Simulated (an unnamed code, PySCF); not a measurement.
# C4H3FN2: results and run times by method

C4H3FN2 (SMILES Fc1cccnn1) has 10 atoms, and is taken here as neutral and with spin multiplicity 1. A TDDFT calculation at the X3LYP/def2-SVPD level (167 basis functions) finished in PySCF, on 1 thread of an Arm Neoverse V1.

Neighbour distances include: C–F 1.33 Å, N–N 1.30 Å, C–N 1.31 to 1.32 Å, C–C 1.38 to 1.40 Å. Single points, computed with the unnamed code. Each one ran with 2 threads of an Intel Xeon.

| Method | Basis | Energy (hartree) | Wall time | Notes |
| --- | --- | --- | --- | --- |
| r²SCAN-D4 | def2-SVP (113 functions) | −363.06599 | 1.7 s | no search from other starts |
| HF | STO-3G (38 functions) | −356.81526 | 0.25 s |  |

No cost ratio is given, since the runs differ in settings.

Neighbour distances include: C–F 1.33 Å, N–N 1.30 Å, C–N 1.31 to 1.32 Å, C–C 1.38 to 1.40 Å. TDDFT calculation with polarisability and fields on a grid, computed with PySCF 2.14.0 (with in-house routines). Settings: def2-SVPD (167 functions); density fitting; X3LYP (6 singlets and 5 triplets) on 1 thread of an Arm Neoverse V1. Result: lowest singlet excitation 3.48 eV, HOMO–LUMO gap 4.95 eV.

The r²SCAN-D4/def2-SVP run was launched with `dft run input.yaml --threads 2 --pin off --max-ram 4350MiB --events-out events.jsonl --progress --plain --runs-dir runs`.

Times are wall-clock times, each measured once on a shared host, where other jobs can slow it. The unnamed code was a development build of December 2026, and later builds may differ in speed. Unless noted, its times include a search for a lower state from other starts. The results hold for the settings shown, and need not be converged.
